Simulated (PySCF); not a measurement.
C6H5BF3: results and run times by method

C6H5BF3 (SMILES F[B-](F)(F)c1ccccc1) has 15 atoms, and is taken here with a charge of −1 and with spin multiplicity 1. An NMR calculation at the PBE0/pcSseg-1 level (195 basis functions) took 13 s in PySCF, on 1 thread of an AMD EPYC 9R45 (Zen 5). Every run below took under a minute.

Neighbour distances: B–F 1.42 Å, C–C 1.40 Å, B–C 1.63 Å, C–H 1.09 to 1.10 Å. NMR calculation, run with PySCF 2.14.0 (with in-house routines). Settings: pcSseg-1 (195 functions); density fitting. PBE0 took 13 s on 1 thread of an AMD EPYC 9R45 (Zen 5). Result: mean C shielding 46.6 ppm, mean H shielding 24.17 ppm, HOMO–LUMO gap 6.82 eV.

The geometry is the same as above. Single point, computed with PySCF 2.14.0 (with in-house routines). Settings: ma-def2-SVP (205 functions); density fitting; continuum solvent, acetone. ωB97X-D3(BJ) took 7.6 s on 1 thread of an AMD EPYC 9R45 (Zen 5). Result: energy −556.12940 hartree, HOMO–LUMO gap 10.51 eV.

Times are wall-clock times, each measured once on a shared host, where other jobs can slow it. The results hold for the settings shown, and need not be converged.
